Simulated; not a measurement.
BSiNH6Se at 2 levels of theory: results, times and hardware

BSiNH6Se (SMILES [BH2-]1[NH2+][SiH2][Se]1) has 10 atoms, and is taken here as neutral and with spin multiplicity 1. A run at the r²SCAN-D4/def2-SVP level (108 basis functions) needed 1.6 s, on 2 threads of an Intel Xeon at 2.7 GHz. Every run below took under ten seconds.

Neighbour distances include: Si–Se 2.18 Å, B–Se 2.21 Å, Si–N 1.85 Å, B–N 1.59 Å. Single points, computed with an electronic-structure code. Each one ran with 2 threads of an Intel Xeon at 2.7 GHz.

Method     Basis                     Energy (hartree)  Wall time  Notes
r²SCAN-D4  def2-SVP (108 functions)  −2773.79378       1.6 s      no search from other starts
HF         STO-3G (43 functions)     −2740.85735       0.24 s

No ratio is drawn from the two times, since the runs differ in settings.

The r²SCAN-D4/def2-SVP run was launched with:
    dft run input.yaml --threads 2 --pin off --max-ram 4350MiB --events-out events.jsonl --progress --plain --runs-dir runs

Times are wall-clock times, each measured once on a shared host, where other jobs can slow it. The program was a development build of December 2026, and later builds may differ in speed. Unless noted, its times include a search for a lower state from other starts. Results belong to these settings; their convergence is not shown here.
